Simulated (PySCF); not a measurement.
# The cost of calculations on C6H10

C6H10 (SMILES CCC1C2CC12) has 16 atoms, and is taken here as neutral and with spin multiplicity 1. An NMR calculation at the PBE0/pcSseg-1 level (152 basis functions) finished in 34 s in PySCF, on 1 thread of an Arm Neoverse N1. Every run below took under a minute.

Neighbour distances: C–C 1.48 to 1.53 Å, C–H 1.07 to 1.09 Å. NMR calculations, run with PySCF 2.14.0 (with in-house routines). Settings: pcSseg-1 (152 functions); density fitting. Hardware for each run: 1 thread of an Arm Neoverse N1.
- CAM-B3LYP: 33 s; mean C shielding 163.8 ppm, mean H shielding 30.70 ppm, HOMO–LUMO gap 10.96 eV
- PBE0 (also field gradients and fields on a grid): 34 s; mean C shielding 165.5 ppm, mean H shielding 30.65 ppm, HOMO–LUMO gap 8.79 eV

No cost ratio is given, since the runs differ in settings.

Each time is the wall time of a single run on a shared host, where other jobs can slow it. The results hold for the settings shown, and need not be converged.
